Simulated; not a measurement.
# ScN: results and run times by method

ScN has 2 atoms, and is taken here with a charge of +1 and with spin multiplicity 2. A run at the CCSD(T)/def2-QZVPP level (150 basis functions) finished in 23 s, on one NVIDIA H100 GPU and 2 threads of an AMD EPYC 7R13 (Zen 3). Every run below took under a minute.

Neighbour distances: Sc–N 1.64 Å. Single points, run with an electronic-structure code. Settings: def2-QZVPP (150 functions); unrestricted.

| Method | Energy (hartree) | Correlation energy (hartree) | Wall time | Hardware | Notes |
| --- | --- | --- | --- | --- | --- |
| BLYP | −815.15986 | – | 3.1 s | 1 × NVIDIA H100 + 2 threads, AMD EPYC 7R13 (Zen 3) |  |
| PBE | −814.86490 | – | 2.5 s | 1 × NVIDIA H100 + 2 threads, AMD EPYC 7R13 (Zen 3) |  |
| B97M-V | −814.93425 | – | 2.4 s | 1 × NVIDIA H100 + 2 threads, AMD EPYC 7R13 (Zen 3) |  |
| r²SCAN | −815.08239 | – | 2.6 s | 1 × NVIDIA H100 + 2 threads, AMD EPYC 7R13 (Zen 3) |  |
| HF | −813.92066 | – | 14 s | 1 thread, AMD EPYC 7R13 (Zen 3) |  |
| B3LYP | −815.15175 | – | 3.1 s | 1 × NVIDIA H100 + 2 threads, AMD EPYC 7R13 (Zen 3) |  |
| PBE0 | −814.88458 | – | 2.2 s | 1 × NVIDIA H100 + 2 threads, AMD EPYC 7R13 (Zen 3) |  |
| ωB97M-V | −815.07386 | – | 3.9 s | 1 × NVIDIA H100 + 2 threads, AMD EPYC 7R13 (Zen 3) |  |
| B2PLYP | −814.87545 | – | 3.3 s | 1 × NVIDIA H100 + 2 threads, AMD EPYC 7R13 (Zen 3) | 10 frozen orbitals |
| CCSD(T) | −814.18999 | −0.26932 | 23 s | 1 × NVIDIA H100 + 2 threads, AMD EPYC 7R13 (Zen 3) | 10 frozen orbitals |

No ratio to PBE is drawn for the higher levels, because of searches for a lower state. ⟨S²⟩ of the unrestricted determinant reaches 1.00, against 0.75 for a pure spin state. The T1 diagnostic reaches 0.065, so coupled cluster is less dependable here than usual.

The CCSD(T) run was launched with `dft run in.yaml --threads 2 --pin off --events-out ev --progress --plain --max-ram 24576MiB --backend cuda --devices 0, --max-vram 18GiB`.

Times are wall-clock times, each measured once on a host shared with other jobs, which makes it rough. Other jobs may have used the GPU too. The program was a development build of December 2026, and later builds may differ in speed. Unless noted, its times include a search for a lower state from other starts. Results belong to these settings; their convergence is not shown here.
